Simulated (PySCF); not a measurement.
# The cost of calculations on CHCaNO

CHCaNO has 5 atoms, and is taken here with a charge of +2 and with spin multiplicity 1. A run at the B3LYP-D3(BJ)/def2-TZVP level (135 basis functions) took 1.5 s in PySCF, on 1 thread of an Intel Xeon 6975P-C (Granite Rapids). Every run below took under ten seconds.

Neighbour distances: Ca–O 2.11 Å, C–O 1.22 Å, C–N 1.15 Å, N–H 1.02 Å. Single points, computed with PySCF 2.14.0 (with in-house routines). Settings: def2-TZVP (135 functions); density fitting. Hardware for each run: 1 thread of an Intel Xeon 6975P-C (Granite Rapids).
- BLYP-D3(BJ): 3.9 s; energy −845.74464 hartree, HOMO–LUMO gap 4.56 eV
- PBE-D3(BJ): 3.9 s; energy −845.35073 hartree, HOMO–LUMO gap 4.83 eV
- M06-L: 5.5 s; energy −845.74119 hartree, HOMO–LUMO gap 5.57 eV
- B3LYP-D3(BJ): 1.5 s; energy −845.77674 hartree, HOMO–LUMO gap 6.37 eV
- HSE06: 3.8 s; energy −845.42791 hartree, HOMO–LUMO gap 6.36 eV
- PBE0-D3(BJ): 1.8 s; energy −845.39419 hartree, HOMO–LUMO gap 7.11 eV

With matching settings and hardware, HSE06 took about as long as PBE-D3(BJ). No ratio to PBE-D3(BJ) is drawn for M06-L, B3LYP-D3(BJ) or PBE0-D3(BJ), because of different settings or a very short run.

Times are wall-clock times, each measured once on a shared host, where other jobs can slow it. Results belong to these settings; their convergence is not shown here.
